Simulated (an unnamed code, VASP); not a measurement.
# The cost of calculations on KCdF3

The system is a crystal of composition KCdF3. A relaxation of cell and atoms at the r²SCAN+rVV10 level (10 atoms, 6×6×6 k mesh) took 54 s in the unnamed code, on 4 threads of an AMD EPYC 7R43 (Zen 3).

Starting cell: 10 atoms, space group R-3, edges of 6.619 Å, angles of 53.8°, 17.54 Å³ per atom. Relaxation of cell and atoms, run with the unnamed code. Settings: plane waves to 500 eV with PAW; a 6×6×6 k mesh; no spin polarisation. r²SCAN+rVV10 took 54 s on 4 threads of an AMD EPYC 7R43 (Zen 3). Result: relaxed volume 17.26 Å³/atom, gap 4.65 eV.

The cell is the same as at the start above. Single point with forces and stress, run with VASP 6.6.1. Settings: plane waves to 600 eV with PAW (Cd, F, K_sv); a 4×4×4 k mesh; no spin polarisation; PBEsol. Result: gap 3.98 eV, pressure 0.4 GPa, largest force 0.073 eV/Å.

The r²SCAN+rVV10 run was launched with `dft run input.yaml --threads 4 --pin off --max-ram 4608MiB --backend cpu --events-out ev --progress --plain --runs-dir out`.

Times are wall-clock times, each measured once on a host shared with other jobs, which makes it rough. The times of the unnamed code are those of a development build of December 2026. Gaps are read on the k mesh, which can miss the band edges. The results hold for the settings shown, and need not be converged.
